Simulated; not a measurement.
# How long does HSE06 take for Ga3AlSb4?

The system is a crystal of composition Ga3AlSb4. A run at the HSE06 level (8 atoms, 4×2×2 k mesh) took 58 s, on one NVIDIA H100 GPU and 2 threads of an AMD EPYC 7R13 (Zen 3). Every run below took under five minutes.

Cell: 8 atoms, space group Pmm2, edges of 4.349, 8.692 and 6.136 Å, angles of 90°, 29.00 Å³ per atom. Single points with forces, stress and bands on a path, computed with an electronic-structure code. Settings: no spin polarisation.

| Method | Basis | k mesh | Gap (eV) | Pressure (GPa) | Largest force (eV/Å) | Wall time | Hardware | Notes |
| --- | --- | --- | --- | --- | --- | --- | --- | --- |
| PBE | PAW, 420 eV | 6×4×4 | 0.29 | 1.7 | 0.059 | 45 s | 2 threads, AMD EPYC 7R13 (Zen 3) | also fields on a grid |
| r²SCAN | PAW, 500 eV | 6×4×4 | 0.70 | 0.0 | 0.000 | 35 s | 2 threads, AMD EPYC 7R13 (Zen 3) |  |
| HSE06 | PAW, 420 eV | 4×2×2 | 1.03 | 0.1 | 0.035 | 58 s | 1 × NVIDIA H100 + 2 threads, AMD EPYC 7R13 (Zen 3) | also fields on a grid |
| PBE0 | PAW, 420 eV | 4×2×2 | 1.63 | −0.1 | 0.027 | 44 s | 1 × NVIDIA H100 + 2 threads, AMD EPYC 7R13 (Zen 3) |  |

No ratio to PBE is drawn for r²SCAN, HSE06 or PBE0, since the runs differ in hardware or settings.

Starting cell: 8 atoms, space group Pmm2, edges of 4.402, 8.795 and 6.204 Å, angles of 90°, 30.03 Å³ per atom. Relaxation of cell and atoms, run with an electronic-structure code. Further output: fields on a grid. Settings: plane waves to 500 eV with PAW; a 6×4×4 k mesh; no spin polarisation. r²SCAN took 3.1 min on 2 threads of an AMD EPYC 7R13 (Zen 3). Result: relaxed volume 29.00 Å³/atom, gap 0.70 eV.

The r²SCAN (relaxation) run was launched with `dft run input.yaml --threads 2 --pin off --max-ram 29491MiB --backend cpu --events-out ev --progress --plain --runs-dir out`.

Times are wall-clock times, each measured once on a shared host, where other jobs can slow it. Other jobs may have used the GPU too. The times of the program are those of a development build of December 2026. Gaps are read on the k mesh, which can miss the band edges. The results hold for the settings shown, and need not be converged.
